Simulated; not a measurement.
# Timings for CBGe: PBE, CCSD(T) and more

CBGe has 3 atoms, and is taken here with a charge of +1 and with spin multiplicity 1. A run at the CCSD(T)/def2-QZVPP level (203 basis functions) finished in 2.3 min, on 1 thread of an Arm Neoverse V2. Every run below took under ten minutes.

Neighbour distances: Ge–C 1.76 Å, B–C 1.37 Å. Single points, computed with an electronic-structure code.

| Method | Basis | Energy (hartree) | Correlation energy (hartree) | Wall time | Hardware | Notes |
| --- | --- | --- | --- | --- | --- | --- |
| BLYP | def2-QZVPP (203 functions) | −2139.57083 | – | 90 s | 1 thread, Arm Neoverse V2 | unrestricted |
| PBE | def2-QZVPP (203 functions) | −2139.11131 | – | 72 s | 1 thread, Arm Neoverse V2 | unrestricted |
| B97M-V | def2-QZVPP (203 functions) | −2139.13142 | – | 5.0 min | 1 thread, Arm Neoverse V2 | unrestricted |
| r²SCAN | def2-QZVPP (203 functions) | −2139.46134 | – | 2.4 min | 1 thread, Arm Neoverse V2 | unrestricted |
| HF | def2-QZVPP (203 functions) | −2137.54449 | – | 50 s | 1 thread, Arm Neoverse V2 | unrestricted |
| B3LYP | def2-QZVPP (203 functions) | −2139.56455 | – | 73 s | 1 thread, Arm Neoverse V2 | unrestricted |
| PBE0 | def2-QZVPP (203 functions) | −2139.16321 | – | 59 s | 1 thread, Arm Neoverse V2 | unrestricted |
| ωB97M-V | def2-QZVPP (203 functions) | −2139.37392 | – | 2.4 min | 1 thread, Arm Neoverse V2 | unrestricted |
| B2PLYP | def2-QZVPP (203 functions) | −2139.04616 | – | 89 s | 1 thread, Arm Neoverse V2 | 16 frozen orbitals; unrestricted |
| RPA@PBE | cc-pVDZ (55 functions) | −2137.78506 | −0.41208 | 41 s | 1 thread, Intel Xeon at 2.5 GHz | 16 frozen orbitals; unrestricted |
| MRCISD+Q(8,8) | cc-pVDZ (55 functions) | −2137.67309 | – | 1.8 min | 1 thread, Intel Xeon at 2.5 GHz | frozen core |
| CCSD(T) | def2-QZVPP (203 functions) | −2137.82130 | −0.36790 | 2.3 min | 1 thread, Arm Neoverse V2 | 16 frozen orbitals |

No ratio to PBE/def2-QZVPP is drawn for the higher levels, because of different hardware or settings or searches for a lower state. ⟨S²⟩ of the unrestricted determinant reaches 1.06, against 0.00 for a pure spin state. The T1 diagnostic reaches 0.075, so coupled cluster is less dependable here than usual.

The CCSD(T)/def2-QZVPP run was launched with `dft run in.yaml --threads 1 --pin off --events-out ev --progress --plain --max-ram 2393MiB`.

Times are wall-clock times, each measured once on a host shared with other jobs, which makes it rough. The times of the program are those of a development build of December 2026. Unless noted, its times include a search for a lower state from other starts. Results belong to these settings; their convergence is not shown here.
